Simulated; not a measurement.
# C2H10GaNOSi: results and run times by method

C2H10GaNOSi has 16 atoms, and is taken here with a charge of +1 and with spin multiplicity 2. A run at the MP2/def2-QZVPP level (687 basis functions) took 24 s, on one NVIDIA H100 GPU and 2 threads of an AMD EPYC 7R13 (Zen 3).

Neighbour distances include: Ga–O 2.17 Å, Ga–C 2.02 Å, Si–C 1.90 Å, C–O 1.50 Å. Single points, computed with an electronic-structure code. Settings: unrestricted. Each run used one NVIDIA H100 GPU and 2 threads of an AMD EPYC 7R13 (Zen 3).

| Method | Basis | Energy (hartree) | Correlation energy (hartree) | Wall time | Notes |
| --- | --- | --- | --- | --- | --- |
| PBE-D4 | def2-TZVPP (354 functions) | −2425.61498 | – | 11 s |  |
| r²SCAN-D4 | def2-TZVPP (354 functions) | −2426.15482 | – | 13 s |  |
| B3LYP-D4 | def2-TZVPP (354 functions) | −2426.39918 | – | 20 s |  |
| PBE0-D4 | def2-TZVPP (354 functions) | −2425.69084 | – | 13 s |  |
| ωB97M-V | def2-TZVPP (354 functions) | −2426.07150 | – | 33 s |  |
| B2PLYP | def2-TZVPP (354 functions) | −2425.63598 | – | 27 s | 18 frozen orbitals |
| MP2 | def2-TZVPP (354 functions) | −2423.94585 | −1.13146 | 13 s | 18 frozen orbitals |
| MP2 | def2-QZVPP (687 functions) | −2424.31591 | −1.44186 | 24 s | 18 frozen orbitals |

No ratio to PBE-D4/def2-TZVPP is drawn for the higher levels, because of different settings or searches for a lower state.

The MP2/def2-QZVPP run was launched with `dft run in.yaml --threads 2 --pin off --events-out ev --progress --plain --max-ram 32768MiB --backend cuda --devices 0, --max-vram 18GiB`.

Each time is the wall time of a single run on a shared host, where other jobs can slow it. Other jobs may have used the GPU too. The program was a development build of December 2026, and later builds may differ in speed. Unless noted, its times include a search for a lower state from other starts. The results hold for the settings shown, and need not be converged.
